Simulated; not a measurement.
# Timings for CH4BSi: r²SCAN, CCSD(T) and more

CH4BSi (SMILES B=C[SiH2]) has 7 atoms, and is taken here as neutral and with spin multiplicity 2. A run at the CCSD(T)/def2-SVP level (66 basis functions) needed 3.9 s, on 1 thread of an Arm Neoverse V2.

Neighbour distances include: Si–C 1.85 Å, B–C 1.38 Å, Si–H 1.50 Å, C–H 1.08 Å. Single points, run with an electronic-structure code. Settings: unrestricted. Hardware for each run: 1 thread of an Arm Neoverse V2.
- PBE0 (def2-TZVPD, 153 functions; also forces): 6.6 s; energy −354.56538 hartree, dipole 0.77 D
- MP2 (def2-TZVPP, 160 functions; 7 frozen orbitals): 4.5 s; energy −354.11041 hartree, correlation energy −0.36022 hartree
- CCSD(T) (def2-SVP, 66 functions; 7 frozen orbitals): 3.9 s; energy −353.92137 hartree, correlation energy −0.34686 hartree

No ratio to PBE0/def2-TZVPD is drawn for MP2/def2-TZVPP or CCSD(T)/def2-SVP, since the runs differ in settings.

Another geometry was used too. Neighbour distances include: Si–C 1.87 Å, B–C 1.39 Å, Si–H 1.46 Å, C–H 1.08 Å. Single point, computed with an electronic-structure code. Settings: def2-SVP (66 functions); unrestricted; no search from other starts. r²SCAN-D4 took 5.1 s on 1 thread of an Intel Xeon at 2.5 GHz (Skylake/Cascade Lake). Result: energy −354.52973 hartree.

The CCSD(T)/def2-SVP run was launched with `dft run input.yaml --threads 1 --pin off --max-ram 2610MiB --events-out events.jsonl --progress --plain --runs-dir runs`.

Each time is the wall time of a single run on a host shared with other jobs, which makes it rough. The program was a development build of December 2026, and later builds may differ in speed. Unless noted, its times include a search for a lower state from other starts. The results hold for the settings shown, and need not be converged.
